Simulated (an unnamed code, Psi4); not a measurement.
# The cost of calculations on SbH2I

SbH2I has 4 atoms, and is taken here with a charge of −1 and with spin multiplicity 2. A run at the r²SCAN0-D3(BJ)/x2c-TZVPPall level (148 basis functions) finished in 53 s in the unnamed code, on 2 threads of an Arm Neoverse V1.

Neighbour distances: Sb–I 2.72 Å, Sb–H 1.71 Å. Single point with forces, computed with the unnamed code. Settings: x2c-TZVPPall (148 functions); unrestricted. r²SCAN0-D3(BJ) took 53 s on 2 threads of an Arm Neoverse V1. Result: energy −13597.92258 hartree.

Another geometry was used too. Neighbour distances: Sb–I 2.69 Å, Sb–H 1.70 Å. Single point, computed with Psi4 1.11. Settings: 3-21G (70 functions); restricted open-shell; Cholesky decomposition. HF result: energy −13175.05655 hartree.

The highest filled level lies above zero in at least one run, where the extra charge is then held only by the finite basis.

The r²SCAN0-D3(BJ)/x2c-TZVPPall run was launched with `dft run in.yaml --threads 2 --pin off --events-out ev --progress --plain --max-ram 4352MiB`.

Times are wall-clock times, each measured once on a shared host, where other jobs can slow it. The times of the unnamed code are those of a development build of December 2026. Unless noted, its times include a search for a lower state from other starts. The results hold for the settings shown, and need not be converged.
